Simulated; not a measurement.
Timings for In4Bi3P: PBE, HSE06 and more

The system is a crystal of composition In4Bi3P. A run at the HSE06 level (8 atoms, 4×4×4 k mesh) needed 2.0 min, on one NVIDIA H100 GPU and 2 threads of an AMD EPYC 7R13 (Zen 3). Every run below took under five minutes.

Cell: 8 atoms, space group I-42m, edges of 7.993 Å, angles of 131.7°, 131.7° and 70.7°, 34.85 Å³ per atom. Single points with forces and stress, computed with an electronic-structure code. Settings: no spin polarisation.

Method  Basis        k mesh  Gap (eV)  Pressure (GPa)  Largest force (eV/Å)  Wall time  Hardware                                            Notes
PBE     PAW, 420 eV  6×6×6   0.01      1.5             0.048                 41 s       2 threads, AMD EPYC 7R13 (Zen 3)                    also bands on a path
r²SCAN  PAW, 500 eV  4×4×4   0.02      0.0             0.001                 24 s       2 threads, Arm Neoverse V1
HSE06   PAW, 420 eV  4×4×4   0.02      −0.2            0.025                 2.0 min    1 × NVIDIA H100 + 2 threads, AMD EPYC 7R13 (Zen 3)  also bands on a path

No ratio to PBE is drawn for r²SCAN or HSE06, since the runs differ in hardware and settings.

Starting cell: 8 atoms, space group I-42m, edges of 8.095 Å, angles of 131.7°, 131.7° and 70.7°, 36.22 Å³ per atom. Relaxation of cell and atoms, run with an electronic-structure code. Settings: plane waves to 500 eV with PAW; a 6×6×6 k mesh; no spin polarisation. r²SCAN took 2.7 min on 2 threads of an AMD EPYC 7R13 (Zen 3). Result: relaxed volume 34.85 Å³/atom, gap 0.02 eV.

The r²SCAN (relaxation) run was launched with:
    dft run input.yaml --threads 2 --pin off --max-ram 20275MiB --backend cpu --events-out ev --progress --plain --runs-dir out

Times are wall-clock times, each measured once on a host shared with other jobs, which makes it rough. Other jobs may have used the GPU too. The times of the program are those of a development build of December 2026. Gaps are read on the k mesh, which can miss the band edges. The results hold for the settings shown, and need not be converged.
